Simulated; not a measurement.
# What r²SCAN and CCSD(T) cost for C4H6BBrO

C4H6BBrO (SMILES BrB1C=CCCO1) has 13 atoms, and is taken here as neutral and with spin multiplicity 1. A run at the CCSD(T)/def2-SVP level (146 basis functions) took 62 s, on 2 threads of an Intel Xeon at 2.7 GHz. Every run below took under five minutes.

Neighbour distances include: B–Br 1.94 Å, C–O 1.43 Å, B–O 1.35 Å, C–C 1.35 to 1.52 Å. Single points, computed with an electronic-structure code. Each run used 2 threads of an Intel Xeon at 2.7 GHz.

| Method | Basis | Energy (hartree) | Correlation energy (hartree) | Wall time | Notes |
| --- | --- | --- | --- | --- | --- |
| MP2 | def2-TZVPP (318 functions) | −2828.35682 | −1.24864 | 20 s | 15 frozen orbitals |
| CCSD(T) | def2-SVP (146 functions) | −2827.61520 | −1.10655 | 62 s | 15 frozen orbitals |

No cost ratio is given, since the runs differ in settings.

Another geometry was used too. Neighbour distances include: B–Br 1.89 Å, C–O 1.42 Å, B–O 1.34 Å, C–C 1.33 to 1.53 Å. Single point, computed with an electronic-structure code. Settings: def2-SVP (146 functions); no search from other starts. r²SCAN-D4 took 3.3 s on 2 threads of an Intel Xeon at 2.7 GHz. Result: energy −2829.68801 hartree, HOMO–LUMO gap 4.88 eV.

The CCSD(T)/def2-SVP run was launched with `dft run input.yaml --threads 2 --pin off --max-ram 5220MiB --events-out events.jsonl --progress --plain --runs-dir runs`.

Times are wall-clock times, each measured once on a host shared with other jobs, which makes it rough. The times of the program are those of a development build of December 2026. Unless noted, its times include a search for a lower state from other starts. The results hold for the settings shown, and need not be converged.
